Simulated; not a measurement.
# La3Se4Br: results and run times by method

The system is a crystal of composition La3Se4Br. A run at the r²SCAN level (8 atoms, 8×8×4 k mesh) took 90 s, on 1 thread of an Intel Xeon Platinum 8375C (Ice Lake). Every run below took under five minutes.

Cell: 8 atoms, space group P4/mmm, edges of 5.094, 5.094 and 11.152 Å, angles of 90°, 36.17 Å³ per atom. Single points with forces and stress, computed with an electronic-structure code. Settings: an 8×8×4 k mesh; no spin polarisation. Each run used 1 thread of an Intel Xeon Platinum 8375C (Ice Lake).

| Method | Basis | Gap (eV) | Pressure (GPa) | Largest force (eV/Å) | Wall time | Notes |
| --- | --- | --- | --- | --- | --- | --- |
| PBE | PAW, 420 eV | 0.62 | 0.0 | 0.009 | 3.3 min | also bands on a path, DOS, Bader charges, populations and fields on a grid |
| r²SCAN | PAW, 500 eV | 0.87 | −0.2 | 0.055 | 90 s |  |

No cost ratio is given, since the runs differ in settings.

The r²SCAN run was launched with `dft run input.yaml --threads 1 --pin off --max-ram 2560MiB --backend cpu --events-out ev --progress --plain --runs-dir out`.

Each time is the wall time of a single run on a host shared with other jobs, which makes it rough. The times of the program are those of a development build of December 2026. Gaps are read on the k mesh, which can miss the band edges. Results belong to these settings; their convergence is not shown here.
